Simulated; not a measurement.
# How long does HSE06 take for Zn23F48?

The system is a supercell of composition Zn23F48 with a charge of −2 per cell. A run at the HSE06 level (71 atoms, 1×1×1 shifted k mesh) needed 24 s, on one NVIDIA GB300 GPU and 8 threads of an Arm Neoverse V2. Every run below took under a minute.

Cell: 71 atoms, edges of 9.434, 9.434 and 9.386 Å, angles of 90°, 11.77 Å³ per atom. Single point with forces, populations and analysis of states, run with an electronic-structure code. Settings: plane waves to 420 eV with PAW; a 1×1×1 shifted k mesh; no spin polarisation; symmetry off. HSE06 took 24 s on one NVIDIA GB300 GPU and 8 threads of an Arm Neoverse V2. Result: gap 6.47 eV, largest force 0.088 eV/Å.

Starting cell: 71 atoms, edges of 9.434, 9.434 and 9.386 Å, angles of 90°, 11.77 Å³ per atom. Its atoms' positions may differ from those above. Relaxation of the atoms, computed with an electronic-structure code. Further output: populations. Settings: plane waves to 420 eV with PAW; a 1×1×1 shifted k mesh; no spin polarisation; symmetry off. PBEsol took 5.1 s on one NVIDIA GB300 GPU and 8 threads of an Arm Neoverse V2. Result: gap 3.90 eV.

The HSE06 run was launched with `dft run in.yaml --threads 8 --pin off --max-ram 118750MiB --runs-dir r --events-out ev --progress --plain --backend cuda --devices 0,`.

Each time is the wall time of a single run on a host shared with other jobs, which makes it rough. Other jobs may have used the GPU too. The times of the program are those of a development build of December 2026. Gaps lie between the cell's highest filled and lowest empty level on the k mesh. Results belong to these settings; their convergence is not shown here.
